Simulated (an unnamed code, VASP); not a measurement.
# Timings for VAs2: PBE0

The system is a crystal of composition VAs2. A run at the PBE0 level (3 atoms, 3×3×3 k mesh) took 7.0 min in VASP, with 1 MPI rank on an Intel Xeon Platinum 8375C (Ice Lake).

Starting cell: 6 atoms, space group C2/m, edges of 4.810, 4.810 and 7.475 Å, angles of 118°, 118° and 39.9°, 16.01 Å³ per atom. Relaxation of cell and atoms, computed with the unnamed code. Settings: plane waves to 500 eV with PAW; a 12×12×6 k mesh; no spin polarisation; r²SCAN. Result: relaxed volume 16.00 Å³/atom, no gap.

Another cell: 3 atoms, space group C2/m, edges of 3.642, 3.642 and 4.379 Å, angles of 90°, 90° and 63°, 17.25 Å³ per atom. Single point with forces and stress, computed with VASP 6.6.1. Settings: plane waves to 400 eV with PAW (As, V_sv); a 3×3×3 k mesh; no spin polarisation. PBE0 took 7.0 min with 1 MPI rank on an Intel Xeon Platinum 8375C (Ice Lake). Result: no gap, pressure 5.6 GPa, largest force 1.739 eV/Å.

The forces show that the atoms are well away from equilibrium. The time of PBE0 includes a first step with PBE, which took 5.7 s.

Each step of the PBE0 run was launched with `mpirun -np 1 vasp_std > vasp.out`.

Times are wall-clock times, each measured once on a shared host, where other jobs can slow it. The unnamed code was a development build of December 2026. The 3×3×3 mesh is coarse, and a denser one would cost more. Results belong to these settings; their convergence is not shown here.
